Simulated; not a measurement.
# The cost of calculations on C3H9FSi

C3H9FSi (SMILES C[Si](C)(C)F) has 14 atoms, and is taken here as neutral and with spin multiplicity 3, which need not be its ground state. A run at the PBE0/def2-SVPD level (179 basis functions) finished in 80 s, on 2 threads of an Arm Neoverse V1. Every run below took under five minutes.

Neighbour distances: Si–F 1.64 Å, Si–C 1.87 Å, C–H 1.10 Å. Single point, computed with an electronic-structure code. Settings: def2-SVPD (179 functions); unrestricted. PBE0 took 80 s on 2 threads of an Arm Neoverse V1. Result: energy −508.27391 hartree.

Another geometry was used too. Neighbour distances: Si–F 1.61 Å, Si–C 1.86 Å, C–H 1.09 Å. Single point with forces, computed with an electronic-structure code. Settings: cc-pVDZ (119 functions); unrestricted. PBE-D4 took 20 s on 4 threads of an AMD EPYC 7B13 (Zen 3). Result: energy −508.45330 hartree, dipole 0.82 D.

The PBE0/def2-SVPD run was launched with `dft run input.yaml --threads 2 --pin off --max-ram 4350MiB --events-out events.jsonl --progress --plain --runs-dir runs`.

Times are wall-clock times, each measured once on a host shared with other jobs, which makes it rough. The program was a development build of December 2026, and later builds may differ in speed. Unless noted, its times include a search for a lower state from other starts. The results hold for the settings shown, and need not be converged.
